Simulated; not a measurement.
The cost of calculations on Ga2H3

Ga2H3 has 5 atoms, and is taken here with a charge of +1 and with spin multiplicity 1. A run at the CCSD(T)/def2-TZVPP level (138 basis functions) took 7.0 s, on 4 threads of an Arm Neoverse V2, building on an earlier run. Every run below took under ten seconds.

Neighbour distances: Ga–Ga 2.36 Å, Ga–H 1.56 to 1.57 Å. Single points, computed with an electronic-structure code. Each one ran with 4 threads of an Arm Neoverse V2.

Method     Basis                       Energy (hartree)  Correlation energy (hartree)  HOMO–LUMO gap (eV)  Wall time  Notes
PBE-D4     def2-TZVP (114 functions)   −3850.61372       –                             2.89                0.60 s     no search from other starts; started from an earlier run
r²SCAN-D4  def2-TZVP (114 functions)   −3851.17374       –                             3.32                1.1 s      no search from other starts; started from an earlier run
PBE0-D4    def2-TZVP (114 functions)   −3850.69347       –                             4.75                0.65 s
CCSD(T)    def2-TZVPP (138 functions)  −3848.41916       −0.45369                      –                   7.0 s      18 frozen orbitals; no search from other starts; started from an earlier run

No ratio to PBE-D4/def2-TZVP is drawn for r²SCAN-D4/def2-TZVP, PBE0-D4/def2-TZVP or CCSD(T)/def2-TZVPP, because of different settings or a start from an earlier run.

The CCSD(T)/def2-TZVPP run was launched with:
    dft run in.yaml --threads 4 --pin off --events-out ev --progress --plain --max-ram 3916MiB

Times are wall-clock times, each measured once on a shared host, where other jobs can slow it. The times of the program are those of a development build of December 2026. Unless noted, its times include a search for a lower state from other starts. Results belong to these settings; their convergence is not shown here.
